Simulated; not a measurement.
# Timings for C4H10B: HF and r²SCAN

C4H10B (SMILES BC(C)[CH+]C) has 15 atoms, and is taken here with a charge of +1 and with spin multiplicity 1. A run at the r²SCAN-D4/def2-SVP level (120 basis functions) needed 1.0 s, on 2 threads of an Intel Xeon 6975P-C (Granite Rapids). Every run below took under ten seconds.

Neighbour distances: C–C 1.40 to 1.52 Å, B–C 1.63 Å, C–H 1.09 to 1.11 Å, B–H 1.16 Å. Single points, computed with an electronic-structure code. Each run used 2 threads of an Intel Xeon 6975P-C (Granite Rapids).
- r²SCAN-D4 (def2-SVP, 120 functions; no search from other starts): 1.0 s; energy −182.70315 hartree
- HF (STO-3G, 35 functions): 0.12 s; energy −179.55755 hartree

No ratio is drawn from the two times, since the runs differ in settings.

The r²SCAN-D4/def2-SVP run was launched with `dft run input.yaml --threads 2 --pin off --max-ram 4350MiB --events-out events.jsonl --progress --plain --runs-dir runs`.

Each time is the wall time of a single run on a shared host, where other jobs can slow it. The program was a development build of December 2026, and later builds may differ in speed. Unless noted, its times include a search for a lower state from other starts. Results belong to these settings; their convergence is not shown here.
